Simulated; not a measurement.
# PoSe2: results and run times by method

The system is a crystal of composition PoSe2. A run at the r²SCAN level (6 atoms, 4×4×8 k mesh) took 27 s, on 4 threads of an Arm Neoverse V1. Every run below took under a minute.

Cell: 6 atoms, space group P4_2/mnm, edges of 6.796, 6.796 and 4.310 Å, angles of 90°, 33.18 Å³ per atom. Single points with forces, stress and populations, computed with an electronic-structure code. Settings: plane waves to 600 eV with PAW; a 4×4×8 k mesh; no spin polarisation. Each run used 4 threads of an Arm Neoverse V1.

| Method | Gap (eV) | Pressure (GPa) | Largest force (eV/Å) | Wall time | Notes |
| --- | --- | --- | --- | --- | --- |
| LDA | none | −3.3 | 0.079 | 14 s |  |
| PBEsol | none | −2.1 | 0.060 | 15 s |  |
| r²SCAN | none | −1.3 | 0.034 | 27 s | also fields on a grid |

No ratio to LDA is drawn for r²SCAN, since the runs differ in settings.

The r²SCAN run was launched with `dft run input.yaml --threads 4 --pin off --max-ram 6144MiB --backend cpu --events-out ev --progress --plain --runs-dir out`.

Each time is the wall time of a single run on a shared host, where other jobs can slow it. The times of the program are those of a development build of December 2026. The results hold for the settings shown, and need not be converged.
